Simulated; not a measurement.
# What BLYP and CCSD(T) cost for CBCl2F3

CBCl2F3 (SMILES FC(F)(F)B(Cl)Cl) has 7 atoms, and is taken here as neutral and with spin multiplicity 1. A run at the CCSD(T)/def2-TZVPP level (239 basis functions) finished in 4.4 min, on 4 threads of an Arm Neoverse V1. Every run below took under five minutes.

Neighbour distances: B–Cl 1.72 Å, C–F 1.34 Å, B–C 1.62 Å. Single points, computed with an electronic-structure code. Each run used 4 threads of an Arm Neoverse V1.

| Method | Basis | Energy (hartree) | Correlation energy (hartree) | HOMO–LUMO gap (eV) | Dipole (D) | Wall time | Notes |
| --- | --- | --- | --- | --- | --- | --- | --- |
| BLYP-D4 | def2-TZVPP (239 functions) | −1283.12335 | – | 4.93 | – | 2.1 s |  |
| revPBE-D4 | def2-TZVPP (239 functions) | −1282.88849 | – | 4.89 | – | 2.1 s |  |
| B97M-V | def2-TZVPP (239 functions) | −1282.82573 | – | 5.69 | – | 10 s |  |
| r²SCAN-D4 | def2-TZVPP (239 functions) | −1282.94537 | – | 5.46 | 1.49 | 5.5 s | also forces |
| HSE06-D4 | def2-TZVPP (239 functions) | −1282.47177 | – | 6.52 | – | 4.0 s |  |
| PBE0-D4 | def2-TZVPP (239 functions) | −1282.50255 | – | 7.31 | – | 3.7 s |  |
| r²SCAN0-D4 | def2-TZVPP (239 functions) | −1282.89074 | – | 7.70 | – | 6.0 s |  |
| PBE-QIDH | def2-TZVPP (239 functions) | −1282.28341 | – | – | – | 6.5 s | 15 frozen orbitals |
| MP2 | def2-QZVPP (425 functions) | −1281.66959 | −1.49282 | – | – | 20 s | 15 frozen orbitals |
| RPA@PBE | def2-TZVPP (239 functions) | −1282.14866 | −2.10130 | – | – | 6.0 s | 15 frozen orbitals |
| CCSD(T) | def2-TZVPP (239 functions) | −1281.58753 | −1.45103 | – | – | 4.4 min | 15 frozen orbitals |

With matching settings and hardware, PBE-QIDH/def2-TZVPP took about 3.2 times as long as BLYP-D4/def2-TZVPP, RPA@PBE/def2-TZVPP about 2.9 times and CCSD(T)/def2-TZVPP about 130 times. No ratio to BLYP-D4/def2-TZVPP is drawn for r²SCAN-D4/def2-TZVPP or MP2/def2-QZVPP, since the runs differ in settings.

The CCSD(T)/def2-TZVPP run was launched with `dft run in.yaml --threads 4 --pin off --events-out ev --progress --plain --max-ram 10444MiB`.

Each time is the wall time of a single run on a host shared with other jobs, which makes it rough. The times of the program are those of a development build of December 2026. Unless noted, its times include a search for a lower state from other starts. The results hold for the settings shown, and need not be converged.
